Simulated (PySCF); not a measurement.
# How long does PBE0 take for C6H6?

C6H6 (SMILES C#CCC1C=C1) has 12 atoms, and is taken here as neutral and with spin multiplicity 1. An NMR calculation at the PBE0/pcSseg-1 level (132 basis functions) finished in 8.6 s in PySCF, on 1 thread of an Arm Neoverse V1. Every run below took under a minute.

Neighbour distances: C–C 1.21 to 1.53 Å, C–H 1.07 to 1.10 Å. NMR calculation, run with PySCF 2.14.0 (with in-house routines). Settings: pcSseg-1 (132 functions); density fitting. PBE0 took 8.6 s on 1 thread of an Arm Neoverse V1. Result: mean C shielding 109.0 ppm, mean H shielding 27.37 ppm, HOMO–LUMO gap 7.40 eV.

The geometry is the same as above. Single point, run with PySCF 2.14.0 (with in-house routines). Settings: ma-def2-TZVP (246 functions); density fitting; continuum solvent, water. ωB97X-D3(BJ) took 13 s on 1 thread of an Arm Neoverse V1. Result: energy −232.28153 hartree, HOMO–LUMO gap 10.91 eV, dipole 0.94 D.

Each time is the wall time of a single run on a host shared with other jobs, which makes it rough. Results belong to these settings; their convergence is not shown here.
